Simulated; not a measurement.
# Timings for KI2: PBE, PBE0 and more

KI2 has 3 atoms, and is taken here with a charge of +1 and with spin multiplicity 3, which need not be its ground state. A run at the PBE0-D4/def2-TZVP level (133 basis functions) needed 4.9 s, on 4 threads of an Arm Neoverse V2. Every run below took under ten seconds.

Neighbour distances: I–I 3.30 Å, K–I 3.26 Å. Single points, computed with an electronic-structure code. Settings: def2-TZVP (133 functions); unrestricted; no search from other starts; core potential. Each run used 4 threads of an Arm Neoverse V2.
- PBE-D4 (started from an earlier run): 2.5 s; energy −1194.91087 hartree
- r²SCAN-D4 (started from an earlier run): 4.9 s; energy −1195.34520 hartree
- PBE0-D4: 4.9 s; energy −1194.99995 hartree

No ratio to PBE-D4 is drawn for r²SCAN-D4 or PBE0-D4, because of different settings or a start from an earlier run.

The PBE0-D4 run was launched with `dft run in.yaml --threads 4 --pin off --events-out ev --progress --plain --max-ram 3916MiB`.

Times are wall-clock times, each measured once on a host shared with other jobs, which makes it rough. The program was a development build of December 2026, and later builds may differ in speed. Results belong to these settings; their convergence is not shown here.
